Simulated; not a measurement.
What PBE and HSE06 cost for Hf4Si4O15

The system is a supercell of composition Hf4Si4O15 with a charge of +2 per cell. A run at the HSE06 level (23 atoms, 1×1×1 shifted k mesh) finished in 20 s, on one NVIDIA H100 GPU and 2 threads of an AMD EPYC 7R13 (Zen 3). Every run below took under a minute.

Cell: 23 atoms, edges of 6.647, 6.647 and 6.015 Å, angles of 90°, 11.55 Å³ per atom. Single points with forces, computed with an electronic-structure code. Settings: no spin polarisation. Hardware for each run: one NVIDIA H100 GPU and 2 threads of an AMD EPYC 7R13 (Zen 3).

Method  Basis                         k mesh         Gap (eV)  Largest force (eV/Å)  Wall time
PBE     PAW (an earlier set), 420 eV  2×2×2 shifted  3.50      0.080                 3.1 s
r²SCAN  PAW (an earlier set), 500 eV  1×1×1 shifted  3.87      0.446                 5.5 s
HSE06   PAW (an earlier set), 420 eV  1×1×1 shifted  5.10      0.652                 20 s

No ratio to PBE is drawn for r²SCAN or HSE06, since the runs differ in settings.

Each time is the wall time of a single run on a host shared with other jobs, which makes it rough. Other jobs may have used the GPU too. The program was a development build of December 2026, and later builds may differ in speed. Gaps lie between the cell's highest filled and lowest empty level on the k mesh. The 1×1×1 mesh is coarse, and a denser one would cost more. The results hold for the settings shown, and need not be converged.
